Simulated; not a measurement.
# The cost of calculations on B2SiH6O

B2SiH6O (SMILES B[SiH2]BO) has 10 atoms, and is taken here as neutral and with spin multiplicity 1. A run at the CCSD(T)/def2-TZVPP level (219 basis functions) took 48 s, on 2 threads of an Intel Xeon Platinum 8488C (Sapphire Rapids).

Neighbour distances include: B–Si 2.00 to 2.05 Å, B–O 1.35 Å, Si–H 1.49 to 1.50 Å, O–H 0.96 Å. Single points, computed with an electronic-structure code. Each one ran with 2 threads of an Intel Xeon Platinum 8488C (Sapphire Rapids).

| Method | Basis | Energy (hartree) | Correlation energy (hartree) | HOMO–LUMO gap (eV) | Dipole (D) | Wall time | Notes |
| --- | --- | --- | --- | --- | --- | --- | --- |
| LDA | def2-TZVPP (219 functions) | −415.74754 | – | 2.88 | – | 1.0 s |  |
| BLYP-D4 | def2-TZVPP (219 functions) | −418.03432 | – | 3.08 | – | 1.6 s |  |
| B97M-V | def2-TZVPP (219 functions) | −417.99626 | – | 3.50 | – | 6.5 s |  |
| r²SCAN-D4 | def2-TZVPP (219 functions) | −417.96814 | – | 3.52 | 1.18 | 3.2 s | also forces |
| HSE06-D4 | def2-TZVPP (219 functions) | −417.77945 | – | 4.32 | – | 2.5 s |  |
| PBE0-D4 | def2-TZVPP (219 functions) | −417.79415 | – | 5.09 | – | 2.1 s |  |
| ωB97X-V | def2-TZVPP (219 functions) | −417.98841 | – | 9.54 | – | 6.0 s |  |
| PBE-QIDH | def2-TZVPP (219 functions) | −417.68341 | – | – | – | 4.4 s | 8 frozen orbitals |
| MP2 | def2-QZVPP (421 functions) | −417.33508 | −0.60599 | – | – | 17 s | 8 frozen orbitals |
| RPA@PBE | def2-TZVPP (219 functions) | −417.67394 | −1.01106 | – | – | 4.4 s | 8 frozen orbitals |
| CCSD(T) | def2-TZVPP (219 functions) | −417.35145 | −0.63737 | – | – | 48 s | 8 frozen orbitals |

With matching settings and hardware, PBE-QIDH/def2-TZVPP took about 4.4 times as long as LDA/def2-TZVPP, RPA@PBE/def2-TZVPP about 4.4 times and CCSD(T)/def2-TZVPP about 48 times. No ratio to LDA/def2-TZVPP is drawn for r²SCAN-D4/def2-TZVPP or MP2/def2-QZVPP, since the runs differ in settings.

The CCSD(T)/def2-TZVPP run was launched with `dft run in.yaml --threads 2 --pin off --events-out ev --progress --plain --max-ram 4352MiB`.

Times are wall-clock times, each measured once on a shared host, where other jobs can slow it. The program was a development build of December 2026, and later builds may differ in speed. Unless noted, its times include a search for a lower state from other starts. The results hold for the settings shown, and need not be converged.
